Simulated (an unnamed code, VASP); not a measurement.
# ZnTe: results and run times by method

The system is a crystal of composition ZnTe. A run at the G₀W₀+BSE@PBE level (2 atoms, 4×4×4 k mesh) took 62 s in VASP, with 4 MPI ranks on an AMD EPYC 7R43 (Zen 3).

Cell: 2 atoms, space group F-43m, edges of 4.292 Å, angles of 60°, 27.96 Å³ per atom. Single points, computed with VASP 6.6.1. Settings: no spin polarisation.

| Method | Basis | k mesh | Gap (eV) | Lowest direct exciton (eV) | Pressure (GPa) | Correlation energy (eV/atom) | Wall time | Hardware | Notes |
| --- | --- | --- | --- | --- | --- | --- | --- | --- | --- |
| PBE | PAW (Te_GW, Zn_GW), 450 eV | 4×4×4 | 1.31 | – | 2.7 | – | 5.6 s | 1 MPI rank, AMD EPYC 9R45 (Zen 5) |  |
| r²SCAN | PAW (Te, Zn), 440 eV | 7×7×7 | 1.91 | – | 1.1 | – | 48 s | 1 MPI rank, AMD EPYC 7R43 (Zen 3) |  |
| HSE06 | PAW (Te, Zn), 400 eV | 6×6×6 | 2.22 | – | 1.6 | – | 36 min | 1 MPI rank, Intel Xeon Platinum 8375C (Ice Lake) | also fields on a grid |
| PBE0 | PAW (Te, Zn), 400 eV | 4×4×4 | 2.94 | – | 1.6 | – | 4.4 min | 1 MPI rank, Intel Xeon Platinum 8375C (Ice Lake) | also fields on a grid |
| RPA@PBE | PAW (Te_GW, Zn_GW), 350 eV | 4×4×4 | – | – | – | −9.992 | 30 min | 1 MPI rank, Intel Xeon Platinum 8488C (Sapphire Rapids) | response to 250 eV, extrapolated; PRECFOCK = Fast |
| evGW₀@PBE | PAW (Te_GW, Zn_GW), 400 eV | 4×4×4 | 2.57 | – | – | – | 2.5 min | 4 MPI ranks, Intel Xeon Platinum 8375C (Ice Lake) | 196 bands; screening to 130 eV; 4 iterations; PRECFOCK = Fast |
| evGW₀@SCAN | PAW (Te_GW, Zn_GW), 400 eV | 4×4×4 | 2.71 | – | – | – | 3.3 min | 4 MPI ranks, Intel Xeon Platinum 8375C (Ice Lake) | 196 bands; screening to 130 eV; 4 iterations; PRECFOCK = Fast |
| evGW₀@r²SCAN | PAW (Te_GW, Zn_GW), 400 eV | 4×4×4 | 2.78 | – | – | – | 3.0 min | 4 MPI ranks, Intel Xeon Platinum 8375C (Ice Lake) | 196 bands; screening to 130 eV; 4 iterations; PRECFOCK = Fast |
| G₀W₀+BSE@PBE | PAW (Te_GW, Zn_GW), 330 eV | 4×4×4 | 2.47 | 2.30 | – | – | 62 s | 4 MPI ranks, AMD EPYC 7R43 (Zen 3) | 41 bands; screening to 100 eV; BSE over 4 filled and 4 empty bands; PRECFOCK = Fast in GW |

No ratio to PBE is drawn for the higher levels, since the runs differ in hardware and settings. The 2.57 eV of evGW₀@PBE is a quasiparticle gap; its starting point has 1.31 eV. The exciton of G₀W₀+BSE@PBE is to be compared with that run's direct quasiparticle gap of 2.47 eV. The times of r²SCAN, HSE06 and PBE0 include a first step with PBE, which took 6.6 s, 8.0 s and 5.7 s. Of the 62 s for G₀W₀+BSE@PBE, the GW step itself took 36 s and the BSE step took 12 s.

Another cell: 2 atoms, space group F-43m, edges of 4.325 Å, angles of 60°, 28.60 Å³ per atom. Single points, run with the unnamed code. Settings: no spin polarisation.

| Method | Basis | k mesh | Gap (eV) | Pressure (GPa) | Notes |
| --- | --- | --- | --- | --- | --- |
| PBE | PAW, 420 eV | 8×8×8 | 1.22 | 1.4 | also forces, stress and bands on a path |
| r²SCAN | PAW, 500 eV | 8×8×8 | 1.78 | −0.1 | also forces, stress, bands on a path and fields on a grid |
| HF | PAW, 420 eV | 6×6×6 | 8.25 | 6.2 | also forces, stress, bands on a path and fields on a grid |
| HSE06 | PAW, 420 eV | 6×6×6 | 2.23 | 0.7 | also forces, stress and bands on a path |
| G₀W₀@HSE06 | PAW, 420 eV | 4×4×4 | 2.62 | – | 215 empty bands; screening to 140 eV; contour deformation |
| G₀W₀@LDA | PAW, 420 eV | 4×4×4 | 1.95 | – | 215 empty bands; screening to 140 eV; contour deformation |
| G₀W₀@PBE | PAW, 420 eV | 4×4×4 | 2.05 | – | 423 empty bands; screening to 220 eV; contour deformation |

No ratio to PBE is drawn for the higher levels, since the runs differ in hardware or settings. The 2.62 eV of G₀W₀@HSE06 is a quasiparticle gap; its starting point has 2.26 eV.

Starting cell: 2 atoms, space group F-43m, edges of 4.292 Å, angles of 60°, 27.96 Å³ per atom. Relaxations of cell and atoms, run with VASP 6.6.1. Settings: no spin polarisation.

| Method | Basis | k mesh | Relaxed volume (Å³/atom) | Gap (eV) | Wall time | Hardware | Notes |
| --- | --- | --- | --- | --- | --- | --- | --- |
| PBE | PAW (Te, Zn), 600 eV | 8×8×8 | 29.51 | 1.07 | 39 s | 1 MPI rank, Intel Xeon 6975P-C (Granite Rapids) |  |
| r²SCAN | PAW (Te, Zn), 600 eV | 8×8×8 | 28.58 | 1.79 | 2.4 min | 1 MPI rank, Intel Xeon 6975P-C (Granite Rapids) |  |
| HSE06 | PAW (Te, Zn), 520 eV | 6×6×6 | 28.95 | 2.06 | 15 min | 4 MPI ranks, Intel Xeon Platinum 8488C (Sapphire Rapids) | PRECFOCK = Fast |

No ratio to PBE is drawn for r²SCAN or HSE06, because of different hardware or settings or possibly different numbers of steps. The cell relaxes to 28.58 Å³ per atom with r²SCAN, against 29.51 with PBE. The time of HSE06 includes a first step with PBE, which took 7.4 s.

Each step of the G₀W₀+BSE@PBE run was launched with `mpirun -np 4 vasp_std > vasp.out`.

Each time is the wall time of a single run on a host shared with other jobs, which makes it rough. Gaps are read on the k mesh, which can miss the band edges. Results belong to these settings; their convergence is not shown here.
